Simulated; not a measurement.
Timings for CH7GaOSi: PBE, CCSD(T) and more

CH7GaOSi has 11 atoms, and is taken here as neutral and with spin multiplicity 1. A run at the CCSD(T)/def2-TZVPP level (250 basis functions) took 2.6 min, on 4 threads of an Arm Neoverse V1.

Neighbour distances include: Ga–C 2.06 Å, Si–O 1.67 Å, Si–H 1.48 to 1.49 Å, O–H 0.96 Å. No bond of normal length joins CH3Ga and SiH4O, which come within 2.45 Å. Single points, computed with an electronic-structure code. Each run used 4 threads of an Arm Neoverse V1.

Method     Basis                       Energy (hartree)  Correlation energy (hartree)  HOMO–LUMO gap (eV)  Dipole (D)  Wall time  Notes
PBE-D4     def2-TZVPP (250 functions)  −2331.38225       –                             2.65                2.50        2.5 s      also forces
r²SCAN-D4  def2-TZVPP (250 functions)  −2331.86085       –                             3.00                2.69        4.8 s      also forces
PBE0-D4    def2-TZVPP (250 functions)  −2331.45818       –                             4.32                –           3.1 s
ωB97M-V    def2-TZVPP (250 functions)  −2331.78225       –                             8.06                2.69        12 s       also forces
ωB97X-V    def2-TZVPP (250 functions)  −2331.70122       –                             8.31                –           8.5 s
B2PLYP     def2-TZVPP (250 functions)  −2331.39041       –                             –                   –           5.5 s      16 frozen orbitals
MP2        def2-QZVPP (483 functions)  −2330.18700       −1.05886                      –                   –           28 s       16 frozen orbitals
CCSD(T)    def2-TZVPP (250 functions)  −2329.91117       −0.83818                      –                   –           2.6 min    16 frozen orbitals

On like hardware and at like settings, r²SCAN-D4/def2-TZVPP took about 1.9 times as long as PBE-D4/def2-TZVPP, and ωB97M-V/def2-TZVPP about 4.8 times. No ratio to PBE-D4/def2-TZVPP is drawn for the other higher levels, since the runs differ in settings.

The CCSD(T)/def2-TZVPP run was launched with:
    dft run in.yaml --threads 4 --pin off --events-out ev --progress --plain --max-ram 10444MiB

Times are wall-clock times, each measured once on a shared host, where other jobs can slow it. The times of the program are those of a development build of December 2026. Unless noted, its times include a search for a lower state from other starts. The results hold for the settings shown, and need not be converged.
